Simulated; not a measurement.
# Timings for SnSiHF2: r²SCAN, CCSD(T) and more

SnSiHF2 has 5 atoms, and is taken here with a charge of +1 and with spin multiplicity 1. A run at the CCSD(T)/def2-TZVP level (155 basis functions) needed 27 s, on 1 thread of an Intel Xeon 6975P-C (Granite Rapids). Every run below took under a minute.

Neighbour distances: Sn–Si 2.59 Å, Si–F 1.59 Å, Sn–H 1.97 Å. Single points, run with an electronic-structure code. Settings: core potential. Each run used 1 thread of an Intel Xeon 6975P-C (Granite Rapids).
- PBE0 (def2-TZVPD, 188 functions; also forces): 5.4 s; energy −703.69237 hartree, HOMO–LUMO gap 3.66 eV
- CCSD(T) (def2-TZVP, 155 functions; 11 frozen orbitals): 27 s; energy −702.60491 hartree, correlation energy −0.92444 hartree

No cost ratio is given, since the runs differ in settings.

Another geometry was used too. Neighbour distances: Sn–Si 3.05 Å, Si–F 1.59 Å, Sn–H 2.12 Å. Single point, computed with an electronic-structure code. Settings: def2-SVP (77 functions); no search from other starts; core potential. r²SCAN-D4 took 1.2 s on 1 thread of an Intel Xeon 6975P-C (Granite Rapids). Result: energy −703.56474 hartree, HOMO–LUMO gap 2.44 eV.

The CCSD(T)/def2-TZVP run was launched with `dft run input.yaml --threads 1 --pin off --max-ram 2610MiB --events-out events.jsonl --progress --plain --runs-dir runs`.

Times are wall-clock times, each measured once on a shared host, where other jobs can slow it. The program was a development build of December 2026, and later builds may differ in speed. Unless noted, its times include a search for a lower state from other starts. Results belong to these settings; their convergence is not shown here.
